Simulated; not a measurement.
# The cost of calculations on TiO2

The system is a crystal of composition TiO2. A run at the HSE06 level (12 atoms, 4×4×4 k mesh) needed 2.5 min, on one NVIDIA H100 GPU and 2 threads of an AMD EPYC 7R13 (Zen 3).

Cell: 12 atoms, space group P2_1/c, edges of 4.803, 4.867 and 5.040 Å, angles of 90°, 99.9° and 90°, 9.67 Å³ per atom. Single points with forces, stress and bands on a path, computed with an electronic-structure code. Settings: no spin polarisation. Hardware for each run: one NVIDIA H100 GPU and 2 threads of an AMD EPYC 7R13 (Zen 3).

| Method | Basis | k mesh | Gap (eV) | Pressure (GPa) | Largest force (eV/Å) | Wall time |
| --- | --- | --- | --- | --- | --- | --- |
| PBE | PAW, 420 eV | 6×6×6 | 2.33 | 5.6 | 0.087 | 28 s |
| r²SCAN | PAW, 500 eV | 6×6×6 | 2.70 | 0.0 | 0.002 | 14 s |
| HSE06 | PAW, 420 eV | 4×4×4 | 3.84 | −3.4 | 0.186 | 2.5 min |
| PBE0 | PAW, 420 eV | 4×4×4 | 4.59 | −3.5 | 0.189 | 4.7 min |

No ratio to PBE is drawn for r²SCAN, HSE06 or PBE0, since the runs differ in settings.

Starting cell: 12 atoms, space group P2_1/c, edges of 4.656, 4.707 and 4.822 Å, angles of 90°, 99.6° and 90°, 8.68 Å³ per atom. Relaxations of cell and atoms, run with an electronic-structure code. Settings: a 4×4×4 k mesh; no spin polarisation. Each one ran with 4 threads of an Intel Xeon at 2.5 GHz (Skylake/Cascade Lake).

| Method | Basis | Relaxed volume (Å³/atom) | Gap (eV) | Wall time |
| --- | --- | --- | --- | --- |
| PBEsol | PAW, 420 eV | 9.51 | 2.22 | 62 s |
| r²SCAN | PAW, 500 eV | 9.68 | 2.70 | 1.9 min |

No ratio is drawn from the two times, since the runs differ in settings.

The r²SCAN (relaxation) run was launched with `dft run input.yaml --threads 4 --pin off --max-ram 10240MiB --backend cpu --events-out ev --progress --plain --runs-dir out`.

Each time is the wall time of a single run on a shared host, where other jobs can slow it. Other jobs may have used the GPU too. The program was a development build of December 2026, and later builds may differ in speed. Gaps are read on the k mesh, which can miss the band edges. Results belong to these settings; their convergence is not shown here.
